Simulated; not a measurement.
# Au3Si4 at 8 levels of theory: results, times and hardware

Au3Si4 has 7 atoms, and is taken here with a charge of −1 and with spin multiplicity 1. A run at the RPA@PBE/def2-TZVPD level (301 basis functions) took 27 s, on 4 threads of an Arm Neoverse V1, building on an earlier run.

Neighbour distances: Au–Au 2.76 Å, Au–Si 2.33 to 2.44 Å, Si–Si 2.41 Å. Single points, computed with an electronic-structure code. Settings: def2-TZVPD (301 functions); no search from other starts; core potential; started from an earlier run. Each run used 4 threads of an Arm Neoverse V1.

| Method | Energy (hartree) | Correlation energy (hartree) | HOMO–LUMO gap (eV) | Wall time | Notes |
| --- | --- | --- | --- | --- | --- |
| PBE-D4 | −1565.01197 | – | 1.25 | 11 s | also forces |
| r²SCAN-D4 | −1565.50508 | – | 1.46 | 21 s |  |
| CAM-B3LYP-D4 | −1565.24913 | – | 4.34 | 22 s |  |
| PBE0-D4 | −1564.93711 | – | 2.59 | 22 s |  |
| ωB97M-V | −1565.04867 | – | 5.68 | 47 s |  |
| B2PLYP | −1564.35702 | – | – | 28 s | 20 frozen orbitals |
| MP2 | −1562.10394 | −1.93389 | – | 20 s | 20 frozen orbitals |
| RPA@PBE | −1562.57131 | −2.51883 | – | 27 s | 20 frozen orbitals |

No ratio to PBE-D4 is drawn for the higher levels, since the runs differ in settings.

The RPA@PBE run was launched with `dft run in.yaml --threads 4 --pin off --events-out ev --progress --plain --max-ram 4787MiB`.

Each time is the wall time of a single run on a host shared with other jobs, which makes it rough. The program was a development build of December 2026, and later builds may differ in speed. Results belong to these settings; their convergence is not shown here.
